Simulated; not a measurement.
# The cost of calculations on CaZnSi2O6

The system is a crystal of composition CaZnSi2O6. A run at the HSE06 level (20 atoms, 2×2×4 k mesh) took 2.0 min, on 6 threads of an Intel Xeon 6975P-C (Granite Rapids). Every run below took under five minutes.

Cell: 20 atoms, space group C2/c, edges of 6.642, 6.642 and 5.255 Å, angles of 101.7°, 101.7° and 84.7°, 11.10 Å³ per atom. Single points with forces, stress, DOS, Bader charges, populations and fields on a grid, computed with an electronic-structure code. Settings: no spin polarisation. Each run used 6 threads of an Intel Xeon 6975P-C (Granite Rapids).

| Method | Basis | k mesh | Gap (eV) | Pressure (GPa) | Largest force (eV/Å) | Wall time | Notes |
| --- | --- | --- | --- | --- | --- | --- | --- |
| r²SCAN | PAW (an earlier set), 500 eV | 4×4×4 | 4.99 | 0.0 | 0.016 | 45 s | also bands on a path |
| HSE06 | PAW (an earlier set), 420 eV | 2×2×4 | 6.29 | 0.4 | 0.192 | 2.0 min | also bands on a path |
| PBE0 | PAW (an earlier set), 420 eV | 2×2×4 | 7.03 | 0.2 | 0.193 | 62 s |  |

No ratio to r²SCAN is drawn for HSE06 or PBE0, since the runs differ in settings.

Starting cell: 20 atoms, space group C2/c, edges of 6.644, 6.644 and 5.251 Å, angles of 101.7°, 101.7° and 85°, 11.10 Å³ per atom. Relaxation of cell and atoms, run with an electronic-structure code. Settings: plane waves to 500 eV with PAW (an earlier set); a 2×2×2 k mesh; no spin polarisation. r²SCAN took 14 s on 6 threads of an Intel Xeon 6975P-C (Granite Rapids). Result: relaxed volume 11.10 Å³/atom, gap 5.06 eV.

The HSE06 run was launched with `dft run input.yaml --threads 6 --pin off --max-ram 14336MiB --backend cpu --events-out ev --progress --plain --runs-dir out`.

Each time is the wall time of a single run on a host shared with other jobs, which makes it rough. The times of the program are those of a development build of December 2026. Gaps are read on the k mesh, which can miss the band edges. The results hold for the settings shown, and need not be converged.
